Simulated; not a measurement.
# The cost of calculations on C3H5LiZn

C3H5LiZn has 10 atoms, and is taken here as neutral and with spin multiplicity 1. A run at the r²SCAN-D4/def2-SVP level (107 basis functions) needed 2.5 s, on 2 threads of an Arm Neoverse V1.

Neighbour distances include: Zn–C 1.89 Å, Li–Zn 2.69 Å, C–C 1.21 to 1.45 Å, Li–C 2.26 Å. Single points, run with an electronic-structure code. Hardware for each run: 2 threads of an Arm Neoverse V1.

| Method | Basis | Energy (hartree) | Wall time | Notes |
| --- | --- | --- | --- | --- |
| r²SCAN-D4 | def2-SVP (107 functions) | −1903.68611 | 2.5 s | no search from other starts |
| HF | STO-3G (43 functions) | −1879.57612 | 1.5 s |  |

No ratio is drawn from the two times, since the runs differ in settings.

The r²SCAN-D4/def2-SVP run was launched with `dft run input.yaml --threads 2 --pin off --max-ram 4350MiB --events-out events.jsonl --progress --plain --runs-dir runs`.

Each time is the wall time of a single run on a host shared with other jobs, which makes it rough. The program was a development build of December 2026, and later builds may differ in speed. Unless noted, its times include a search for a lower state from other starts. Results belong to these settings; their convergence is not shown here.
